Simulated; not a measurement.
# B48SiN47 at 2 levels of theory: results, times and hardware

The system is a supercell of composition B48SiN47. A run at the HSE06 level (96 atoms, 1×1×1 shifted k mesh) took 19 s, on one NVIDIA GB200 GPU and 8 threads of an Arm Neoverse V2.

Cell: 96 atoms, edges of 7.623, 8.802 and 8.407 Å, angles of 90°, 5.88 Å³ per atom. Single point with forces, populations and analysis of states, computed with an electronic-structure code. Settings: plane waves to 420 eV with PAW; a 1×1×1 shifted k mesh; spin-polarised; symmetry off. HSE06 took 19 s on one NVIDIA GB200 GPU and 8 threads of an Arm Neoverse V2. Result: gap 1.56 eV, largest force 0.346 eV/Å, net moment 1.00 μB.

Starting cell: 96 atoms, edges of 7.623, 8.802 and 8.407 Å, angles of 90°, 5.88 Å³ per atom. Its atoms' positions may differ from those above. Relaxation of the atoms, run with an electronic-structure code. Further output: populations. Settings: plane waves to 420 eV with PAW; a 1×1×1 shifted k mesh; spin-polarised; symmetry off. PBEsol took 10 s on one NVIDIA GB200 GPU and 8 threads of an Arm Neoverse V2. Result: gap 0.47 eV, net moment 1.00 μB.

The HSE06 run was launched with `dft run in.yaml --threads 8 --pin off --max-ram 118750MiB --runs-dir r --events-out ev --progress --plain --backend cuda --devices 0, --max-vram 170GiB`.

Times are wall-clock times, each measured once on a host shared with other jobs, which makes it rough. Other jobs may have used the GPU too. The times of the program are those of a development build of December 2026. With spin, its times can include a search for a lower state. Gaps lie between the cell's highest filled and lowest empty level on the k mesh. The 1×1×1 mesh is coarse, and a denser one would cost more. Results belong to these settings; their convergence is not shown here.
